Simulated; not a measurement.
# What PBE and r²SCAN cost for ScGa2N3

The system is a crystal of composition ScGa2N3. A run at the r²SCAN level (12 atoms, 6×6×4 k mesh) finished in 77 s, on 1 thread of an AMD EPYC 7R43 (Zen 3). Every run below took under five minutes.

Cell: 12 atoms, space group Cmc2_1, edges of 5.776, 5.776 and 5.244 Å, angles of 90°, 90° and 60°, 12.62 Å³ per atom. Single points, computed with an electronic-structure code. Settings: a 6×6×4 k mesh; no spin polarisation. Each run used 1 thread of an AMD EPYC 7R43 (Zen 3).

| Method | Basis | Gap (eV) | Pressure (GPa) | Largest force (eV/Å) | Wall time | Notes |
| --- | --- | --- | --- | --- | --- | --- |
| PBE | PAW, 420 eV | 2.92 | – | – | 67 s | started from an earlier run; also analysis of states |
| r²SCAN | PAW, 500 eV | 3.35 | −4.4 | 0.200 | 77 s | also forces and stress |

No cost ratio is given, since the runs differ in settings.

The r²SCAN run was launched with `dft run input.yaml --threads 1 --pin off --max-ram 2560MiB --backend cpu --events-out ev --progress --plain --runs-dir out`.

Times are wall-clock times, each measured once on a host shared with other jobs, which makes it rough. The program was a development build of December 2026, and later builds may differ in speed. Gaps are read on the k mesh, which can miss the band edges. Results belong to these settings; their convergence is not shown here.
